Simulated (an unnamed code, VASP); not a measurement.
# How long does HSE06 take for LiNbO3?

The system is a crystal of composition LiNbO3. A run at the HSE06 level (10 atoms, 4×4×4 k mesh) took 89 s in the unnamed code, on 4 threads of an Arm Neoverse V2.

Cell: 10 atoms, space group R-3c, edges of 5.457 Å, angles of 56.7°, 10.62 Å³ per atom. Single points with forces, stress and bands on a path, computed with the unnamed code. Settings: no spin polarisation. Hardware for each run: 4 threads of an Arm Neoverse V2.

| Method | Basis | k mesh | Gap (eV) | Pressure (GPa) | Largest force (eV/Å) | Wall time | Notes |
| --- | --- | --- | --- | --- | --- | --- | --- |
| PBE | PAW, 420 eV | 6×6×6 | 2.58 | 4.2 | 0.088 | 3.9 s |  |
| r²SCAN | PAW, 500 eV | 6×6×6 | 2.98 | 0.0 | 0.000 | 5.5 s |  |
| HSE06 | PAW, 420 eV | 4×4×4 | 3.99 | −3.1 | 0.176 | 89 s | also fields on a grid |
| PBE0 | PAW, 420 eV | 4×4×4 | 4.72 | −3.1 | 0.175 | 84 s |  |

No ratio to PBE is drawn for r²SCAN, HSE06 or PBE0, since the runs differ in settings.

Starting cell: 10 atoms, space group R-3c, edges of 5.535 Å, angles of 57.1°, 11.19 Å³ per atom. Relaxations of cell and atoms, computed with VASP 6.6.1. Settings: plane waves to 600 eV with PAW (Li_sv, Nb_sv, O); a 6×6×6 k mesh; no spin polarisation.

| Method | Relaxed volume (Å³/atom) | Gap (eV) |
| --- | --- | --- |
| PBEsol | 10.55 | 2.55 |
| r²SCAN | 10.60 | 2.97 |

From PBEsol to r²SCAN the gap goes from 2.55 to 2.97 eV.

The HSE06 run was launched with `dft run input.yaml --threads 4 --pin off --max-ram 6451MiB --backend cpu --events-out ev --progress --plain --runs-dir out`.

Times are wall-clock times, each measured once on a shared host, where other jobs can slow it. The times of the unnamed code are those of a development build of December 2026. Gaps are read on the k mesh, which can miss the band edges. The results hold for the settings shown, and need not be converged.
